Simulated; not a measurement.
# What PBE and CCSD(T) cost for Cu4O

Cu4O has 5 atoms, and is taken here with a charge of +1 and with spin multiplicity 2. A run at the CCSD(T)/def2-SVP level (138 basis functions) took 81 s, on 4 threads of an Intel Xeon Platinum 8259CL (Cascade Lake), building on an earlier run.

Neighbour distances: Cu–Cu 2.41 to 3.08 Å, Cu–O 1.82 to 1.87 Å. Single points, computed with an electronic-structure code. Settings: unrestricted; no search from other starts; started from an earlier run. Each run used 4 threads of an Intel Xeon Platinum 8259CL (Cascade Lake).
- LDA (def2-TZVP, 211 functions): 3.3 s; energy −6625.60762 hartree
- PBE-D4 (def2-TZVP, 211 functions; also forces): 8.0 s; energy −6636.13338 hartree
- r²SCAN-D4 (def2-TZVP, 211 functions): 13 s; energy −6637.07698 hartree
- PBE0-D4 (def2-TZVP, 211 functions): 18 s; energy −6636.09599 hartree
- ωB97X-V (def2-TZVP, 211 functions): 29 s; energy −6636.46813 hartree
- CCSD(T) (def2-SVP, 138 functions; 37 frozen orbitals): 81 s; energy −6630.77438 hartree, correlation energy −1.35284 hartree

No ratio to PBE-D4/def2-TZVP is drawn for the higher levels, since the runs differ in settings.

The CCSD(T)/def2-SVP run was launched with `dft run in.yaml --threads 4 --pin off --events-out ev --progress --plain --max-ram 4787MiB`.

Each time is the wall time of a single run on a shared host, where other jobs can slow it. The program was a development build of December 2026, and later builds may differ in speed. Results belong to these settings; their convergence is not shown here.
